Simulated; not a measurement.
# AlSiNH4 at 2 levels of theory: results, times and hardware

AlSiNH4 (SMILES [NH]1[AlH][SiH2]1) has 7 atoms, and is taken here as neutral and with spin multiplicity 3, which need not be its ground state. A run at the BHLYP-D4/def2-TZVPD level (159 basis functions) took 28 s, on 2 threads of an Arm Neoverse V1. Every run below took under a minute.

Neighbour distances include: Al–Si 2.30 Å, Si–N 1.76 Å, Al–N 1.77 Å, Si–H 1.49 Å. Single points, computed with an electronic-structure code. Settings: unrestricted. Each one ran with 2 threads of an Arm Neoverse V1.
- BHLYP-D4 (def2-TZVPD, 159 functions; also forces): 28 s; energy −588.95770 hartree, dipole 0.94 D
- r²SCAN50-D4 (cc-pVDZ, 70 functions): 8.5 s; energy −588.82212 hartree

No ratio is drawn from the two times, since the runs differ in settings.

The BHLYP-D4/def2-TZVPD run was launched with `dft run in.yaml --threads 2 --pin off --events-out ev --progress --plain --max-ram 4352MiB`.

Each time is the wall time of a single run on a host shared with other jobs, which makes it rough. The program was a development build of December 2026, and later builds may differ in speed. Unless noted, its times include a search for a lower state from other starts. The results hold for the settings shown, and need not be converged.
